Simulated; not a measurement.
# Timings for InAlBi2: PBE and r²SCAN

The system is a crystal of composition InAlBi2. A run at the r²SCAN level (8 atoms, 6×6×6 k mesh) took 54 s, on 2 threads of an Arm Neoverse V2. Every run below took under a minute.

Cell: 8 atoms, space group I-42d, edges of 8.023 Å, angles of 131.7°, 131.7° and 70.7°, 35.22 Å³ per atom. Single points with forces, stress and bands on a path, computed with an electronic-structure code. Settings: a 6×6×6 k mesh; no spin polarisation. Each one ran with 2 threads of an Arm Neoverse V2.
- PBE (plane waves to 420 eV with PAW): 25 s; gap 0.01 eV, pressure 1.4 GPa, largest force 0.047 eV/Å
- r²SCAN (plane waves to 500 eV with PAW): 54 s; gap 0.01 eV, pressure 0.0 GPa, largest force 0.001 eV/Å

No cost ratio is given, since the runs differ in settings.

The r²SCAN run was launched with `dft run input.yaml --threads 2 --pin off --max-ram 3686MiB --backend cpu --events-out ev --progress --plain --runs-dir out`.

Times are wall-clock times, each measured once on a shared host, where other jobs can slow it. The times of the program are those of a development build of December 2026. Gaps are read on the k mesh, which can miss the band edges. The results hold for the settings shown, and need not be converged.
